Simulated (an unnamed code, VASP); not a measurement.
# InGa2N3: results and run times by method

The system is a crystal of composition InGa2N3. A run at the HSE06 level (6 atoms, 6×6×2 k mesh) finished in 60 s in the unnamed code, on 4 threads of an Arm Neoverse V1.

Cell: 6 atoms, space group P3m1, edges of 3.293, 3.293 and 8.140 Å, angles of 90°, 90° and 120°, 12.74 Å³ per atom. Single points with forces, stress and bands on a path, computed with the unnamed code. Settings: no spin polarisation. Hardware for each run: 4 threads of an Arm Neoverse V1.

| Method | Basis | k mesh | Gap (eV) | Pressure (GPa) | Largest force (eV/Å) | Wall time | Notes |
| --- | --- | --- | --- | --- | --- | --- | --- |
| PBE | PAW, 420 eV | 12×12×4 | 0.48 | 5.2 | 0.106 | 7.9 s |  |
| r²SCAN | PAW, 500 eV | 12×12×4 | 0.80 | 0.0 | 0.003 | 13 s |  |
| HSE06 | PAW, 420 eV | 6×6×2 | 1.57 | −0.7 | 0.201 | 60 s |  |
| PBE0 | PAW, 420 eV | 6×6×2 | 2.24 | −0.8 | 0.203 | 63 s | also fields on a grid |

No ratio to PBE is drawn for r²SCAN, HSE06 or PBE0, since the runs differ in settings.

Starting cell: 6 atoms, space group P3m1, edges of 3.290, 3.290 and 8.131 Å, angles of 90°, 90° and 120°, 12.70 Å³ per atom. Relaxation of cell and atoms, run with VASP 6.6.1. Settings: plane waves to 600 eV with PAW (Ga_d, In_d, N); a 12×12×4 k mesh; no spin polarisation; r²SCAN+rVV10. Result: relaxed volume 12.71 Å³/atom, gap 0.77 eV.

The HSE06 run was launched with `dft run input.yaml --threads 4 --pin off --max-ram 6451MiB --backend cpu --events-out ev --progress --plain --runs-dir out`.

Times are wall-clock times, each measured once on a shared host, where other jobs can slow it. The unnamed code was a development build of December 2026, and later builds may differ in speed. Gaps are read on the k mesh, which can miss the band edges. The results hold for the settings shown, and need not be converged.
